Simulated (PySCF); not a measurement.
# C6H9NP: results and run times by method

C6H9NP (SMILES C#CCP(N)[C-]1CC1) has 17 atoms, and is taken here with a charge of −1 and with spin multiplicity 1. A run at the M06/ma-def2-SVP level (193 basis functions) took 20 s in PySCF, on 1 thread of an Intel Xeon Platinum 8259CL (Cascade Lake). Every run below took under a minute.

Neighbour distances include: P–N 1.79 Å, C–P 1.76 to 1.92 Å, C–C 1.20 to 1.50 Å, N–H 1.02 Å. Single points, run with PySCF 2.14.0 (with in-house routines). Settings: ma-def2-SVP (193 functions); density fitting. Each run used 1 thread of an Intel Xeon Platinum 8259CL (Cascade Lake).

| Method | Energy (hartree) | HOMO–LUMO gap (eV) | Wall time | Notes |
| --- | --- | --- | --- | --- |
| M06 | −629.49382 | 2.26 | 20 s |  |
| M06-2X | −629.62116 | 5.15 | 54 s | continuum solvent, 1,4-dioxane |

No ratio is drawn from the two times, since the runs differ in settings.

Each time is the wall time of a single run on a host shared with other jobs, which makes it rough. The results hold for the settings shown, and need not be converged.
